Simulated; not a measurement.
# What PBE and CCSD(T) cost for C2H3Se

C2H3Se (SMILES C=C[Se-]) has 6 atoms, and is taken here with a charge of −1 and with spin multiplicity 1. A run at the CCSD(T)/def2-TZVPPD level (182 basis functions) needed 42 s, on 2 threads of an AMD EPYC 9B14.

Neighbour distances: C–Se 1.88 Å, C–C 1.34 Å, C–H 1.09 Å. Single points, run with an electronic-structure code. Settings: def2-TZVPPD (182 functions). Each run used 2 threads of an AMD EPYC 9B14.
- PBE-D4: 1.5 s; energy −2479.16050 hartree
- r²SCAN-D4: 2.9 s; energy −2479.56203 hartree
- B3LYP-D4: 2.4 s; energy −2479.67237 hartree
- PBE0-D4: 2.1 s; energy −2479.24237 hartree, HOMO–LUMO gap 4.13 eV
- ωB97M-V: 7.0 s; energy −2479.44661 hartree
- CCSD(T) (11 frozen orbitals): 42 s; energy −2478.01387 hartree, correlation energy −0.65821 hartree

With matching settings and hardware, r²SCAN-D4 took about 1.9 times as long as PBE-D4, ωB97M-V about 4.6 times and CCSD(T) about 27 times.

The CCSD(T) run was launched with `dft run in.yaml --threads 2 --pin off --events-out ev --progress --plain --max-ram 4352MiB`.

Times are wall-clock times, each measured once on a host shared with other jobs, which makes it rough. The times of the program are those of a development build of December 2026. Unless noted, its times include a search for a lower state from other starts. The results hold for the settings shown, and need not be converged.
